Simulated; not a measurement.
Timings for C3H6OZn: HF and r²SCAN

C3H6OZn (SMILES [ZnH][O]C1CC1) has 11 atoms, and is taken here as neutral and with spin multiplicity 1. A run at the r²SCAN-D4/def2-SVP level (117 basis functions) needed 3.0 s, on 2 threads of an Arm Neoverse V1. Every run below took under ten seconds.

Neighbour distances include: Zn–O 1.70 Å, C–O 1.37 Å, C–C 1.50 to 1.51 Å, Zn–H 1.46 Å. Single points, run with an electronic-structure code. Each run used 2 threads of an Arm Neoverse V1.

Method     Basis                     Energy (hartree)  Wall time  Notes
r²SCAN-D4  def2-SVP (117 functions)  −1971.97296       3.0 s      no search from other starts
HF         STO-3G (44 functions)     −1946.78058       1.1 s

No cost ratio is given, since the runs differ in settings.

The r²SCAN-D4/def2-SVP run was launched with:
    dft run input.yaml --threads 2 --pin off --max-ram 4350MiB --events-out events.jsonl --progress --plain --runs-dir runs

Times are wall-clock times, each measured once on a host shared with other jobs, which makes it rough. The times of the program are those of a development build of December 2026. Unless noted, its times include a search for a lower state from other starts. The results hold for the settings shown, and need not be converged.
